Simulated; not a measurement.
# The cost of calculations on Si127Sb

The system is a supercell of composition Si127Sb with a charge of +1 per cell. A run at the HSE06 level (128 atoms, 1×1×1 shifted k mesh) took 60 s, on one NVIDIA GB200 GPU and 8 threads of an Arm Neoverse V2.

Cell: 128 atoms, edges of 15.366 Å, angles of 60°, 20.04 Å³ per atom. Single points with forces, populations and analysis of states, computed with an electronic-structure code. Settings: a 1×1×1 shifted k mesh; no spin polarisation; symmetry off. Hardware for each run: one NVIDIA GB200 GPU and 8 threads of an Arm Neoverse V2.
- r²SCAN (plane waves to 500 eV with PAW): 9.3 s; gap 0.96 eV, largest force 0.083 eV/Å
- HSE06 (plane waves to 420 eV with PAW): 60 s; gap 1.38 eV, largest force 0.120 eV/Å

No ratio is drawn from the two times, since the runs differ in settings.

The HSE06 run was launched with `dft run in.yaml --threads 8 --pin off --max-ram 118750MiB --runs-dir r --events-out ev --progress --plain --backend cuda --devices 0, --max-vram 170GiB`.

Each time is the wall time of a single run on a host shared with other jobs, which makes it rough. Other jobs may have used the GPU too. The times of the program are those of a development build of December 2026. Gaps lie between the cell's highest filled and lowest empty level on the k mesh. The results hold for the settings shown, and need not be converged.
